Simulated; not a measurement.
# HfRuP: results and run times by method

The system is a crystal of composition HfRuP. A run at the HSE06 level (9 atoms, 4×4×6 k mesh) took 70 s, on one NVIDIA H100 GPU and 2 threads of an AMD EPYC 7R13 (Zen 3). Every run below took under five minutes.

Cell: 9 atoms, space group P-62m, edges of 6.398, 6.398 and 3.767 Å, angles of 90°, 90° and 120°, 14.84 Å³ per atom. Single points with forces and stress, run with an electronic-structure code. Settings: no spin polarisation.
- PBE (plane waves to 420 eV with PAW; 3×3×6 mesh): 17 s on 1 thread of an Arm Neoverse V2; no gap, pressure 4.0 GPa, largest force 0.081 eV/Å
- r²SCAN (plane waves to 500 eV with PAW; 3×3×6 mesh): 20 s on 2 threads of an Arm Neoverse V1; no gap, pressure 0.7 GPa, largest force 0.053 eV/Å
- HSE06 (plane waves to 420 eV with PAW; 4×4×6 mesh; also fields on a grid): 70 s on one NVIDIA H100 GPU and 2 threads of an AMD EPYC 7R13 (Zen 3); no gap, pressure −1.2 GPa, largest force 0.092 eV/Å
- PBE0 (plane waves to 420 eV with PAW; 4×4×6 mesh): 82 s on one NVIDIA H100 GPU and 2 threads of an AMD EPYC 7R13 (Zen 3); no gap, pressure −1.3 GPa, largest force 0.116 eV/Å

No ratio to PBE is drawn for r²SCAN, HSE06 or PBE0, since the runs differ in hardware and settings.

The starting cell is the same as above. Relaxations of cell and atoms, computed with an electronic-structure code. Further output: fields on a grid. Settings: a 5×5×7 k mesh; no spin polarisation. Hardware for each run: 4 threads of an Arm Neoverse V2.
- PBE (plane waves to 420 eV with PAW): 39 s; relaxed volume 15.10 Å³/atom, no gap
- r²SCAN (plane waves to 500 eV with PAW): 80 s; relaxed volume 14.88 Å³/atom, no gap

No ratio is drawn from the two times, since the runs differ in settings.

The r²SCAN (relaxation) run was launched with `dft run input.yaml --threads 4 --pin off --max-ram 11264MiB --backend cpu --events-out ev --progress --plain --runs-dir out`.

Each time is the wall time of a single run on a shared host, where other jobs can slow it. Other jobs may have used the GPU too. The times of the program are those of a development build of December 2026. The results hold for the settings shown, and need not be converged.
